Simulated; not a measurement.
# The cost of calculations on C4H9NSi

C4H9NSi (SMILES C=CC=C(N)[SiH3]) has 15 atoms, and is taken here as neutral and with spin multiplicity 1. A run at the r²SCAN-D4/def2-SVP level (133 basis functions) took 1.8 s, on 2 threads of an Intel Xeon 6975P-C (Granite Rapids). Every run below took under ten seconds.

Neighbour distances include: Si–C 1.89 Å, C–N 1.38 Å, C–C 1.33 to 1.43 Å, Si–H 1.46 to 1.47 Å. Single points, computed with an electronic-structure code. Each one ran with 2 threads of an Intel Xeon 6975P-C (Granite Rapids).

| Method | Basis | Energy (hartree) | HOMO–LUMO gap (eV) | Wall time | Notes |
| --- | --- | --- | --- | --- | --- |
| r²SCAN-D4 | def2-SVP (133 functions) | −501.63705 | 3.47 | 1.8 s | no search from other starts |
| HF | STO-3G (43 functions) | −494.11749 | – | 0.26 s |  |

No cost ratio is given, since the runs differ in settings.

The r²SCAN-D4/def2-SVP run was launched with `dft run input.yaml --threads 2 --pin off --max-ram 5220MiB --events-out events.jsonl --progress --plain --runs-dir runs`.

Each time is the wall time of a single run on a host shared with other jobs, which makes it rough. The program was a development build of December 2026, and later builds may differ in speed. Unless noted, its times include a search for a lower state from other starts. Results belong to these settings; their convergence is not shown here.
